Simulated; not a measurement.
# What PBE and CCSD(T) cost for C2H6ClFSn

C2H6ClFSn (SMILES [CH3][SnH]([F])[CH2]Cl) has 11 atoms, and is taken here as neutral and with spin multiplicity 1. A run at the CCSD(T)/def2-TZVPP level (269 basis functions) took 6.0 s, on one NVIDIA H100 GPU and 2 threads of an AMD EPYC 7R13 (Zen 3). Every run below took under five minutes.

Neighbour distances include: Sn–F 1.94 Å, Sn–C 2.12 to 2.15 Å, C–Cl 1.79 Å, Sn–H 1.70 Å. Single points, run with an electronic-structure code. Settings: core potential.

| Method | Basis | Energy (hartree) | Correlation energy (hartree) | HOMO–LUMO gap (eV) | Dipole (D) | Wall time | Hardware | Notes |
| --- | --- | --- | --- | --- | --- | --- | --- | --- |
| PBE-D4 | def2-TZVPP (269 functions) | −853.89073 | – | 5.30 | 1.41 | 4.2 s | 2 threads, AMD EPYC 7R13 (Zen 3) | also forces |
| r²SCAN-D4 | def2-TZVPP (269 functions) | −854.24489 | – | 5.89 | 1.41 | 7.5 s | 2 threads, AMD EPYC 7R13 (Zen 3) | also forces |
| B3LYP-D4 | def2-TZVPP (269 functions) | −854.39123 | – | 7.00 | 1.47 | 9.0 s | 2 threads, AMD EPYC 7R13 (Zen 3) | also forces |
| PBE0-D4 | def2-TZVPP (269 functions) | −853.94979 | – | 7.52 | – | 6.0 s | 2 threads, AMD EPYC 7R13 (Zen 3) |  |
| ωB97M-V | def2-TZVPP (269 functions) | −854.13839 | – | 11.37 | 1.45 | 18 s | 2 threads, AMD EPYC 7R13 (Zen 3) | also forces |
| B2PLYP | def2-TZVPP (269 functions) | −853.81402 | – | – | – | 10 s | 2 threads, AMD EPYC 7R13 (Zen 3) | 12 frozen orbitals |
| MP2 | def2-QZVPP (503 functions) | −853.05778 | −1.40455 | – | – | 4.3 s | 1 × NVIDIA H100 + 2 threads, AMD EPYC 7R13 (Zen 3) | 12 frozen orbitals |
| CCSD(T) | def2-TZVPP (269 functions) | −852.83056 | −1.20125 | – | – | 6.0 s | 1 × NVIDIA H100 + 2 threads, AMD EPYC 7R13 (Zen 3) | 12 frozen orbitals |

On like hardware and at like settings, r²SCAN-D4/def2-TZVPP took about 1.8 times as long as PBE-D4/def2-TZVPP, and ωB97M-V/def2-TZVPP about 4.2 times. No ratio to PBE-D4/def2-TZVPP is drawn for some of the others, since the runs differ in hardware or settings.

Neighbour distances at the start include: Sn–F 1.97 Å, Sn–C 2.15 to 2.19 Å, C–Cl 1.80 Å, Sn–H 1.74 Å. Geometry optimisation, computed with an electronic-structure code. Settings: def2-TZVP (216 functions); core potential. PBE0-D4 took 69 s on one NVIDIA H100 GPU and 2 threads of an AMD EPYC 7R13 (Zen 3). Result: energy −853.94765 hartree, dipole 1.46 D.

The CCSD(T)/def2-TZVPP run was launched with `dft run in.yaml --threads 2 --pin off --events-out ev --progress --plain --max-ram 22528MiB --backend cuda --devices 0, --max-vram 18GiB`.

Each time is the wall time of a single run on a host shared with other jobs, which makes it rough. Other jobs may have used the GPU too. The program was a development build of December 2026, and later builds may differ in speed. Unless noted, its times include a search for a lower state from other starts. The results hold for the settings shown, and need not be converged.
